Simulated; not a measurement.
# How long does CCSD(T) take for CH2LiSe?

CH2LiSe has 5 atoms, and is taken here as neutral and with spin multiplicity 2. A run at the CCSD(T)/def2-TZVPP level (126 basis functions) finished in 59 s, on 2 threads of an Arm Neoverse V2. Every run below took under five minutes.

Neighbour distances: C–Se 1.76 Å, Li–C 1.82 Å, Se–H 1.54 Å. Single points, computed with an electronic-structure code. Settings: def2-TZVPP (126 functions); unrestricted. Hardware for each run: 2 threads of an Arm Neoverse V2.

| Method | Energy (hartree) | Correlation energy (hartree) | Wall time | Notes |
| --- | --- | --- | --- | --- |
| PBE-D4 | −2447.78348 | – | 5.5 s |  |
| r²SCAN-D4 | −2448.17700 | – | 10 s |  |
| B3LYP-D4 | −2448.26354 | – | 7.5 s |  |
| PBE0-D4 | −2447.86118 | – | 7.5 s |  |
| ωB97M-V | −2448.03927 | – | 30 s |  |
| CCSD(T) | −2446.66929 | −0.51957 | 59 s | 10 frozen orbitals |

No ratio to PBE-D4 is drawn for the higher levels, because of different settings or searches for a lower state.

The CCSD(T) run was launched with `dft run in.yaml --threads 2 --pin off --events-out ev --progress --plain --max-ram 4352MiB`.

Times are wall-clock times, each measured once on a shared host, where other jobs can slow it. The times of the program are those of a development build of December 2026. Unless noted, its times include a search for a lower state from other starts. Results belong to these settings; their convergence is not shown here.
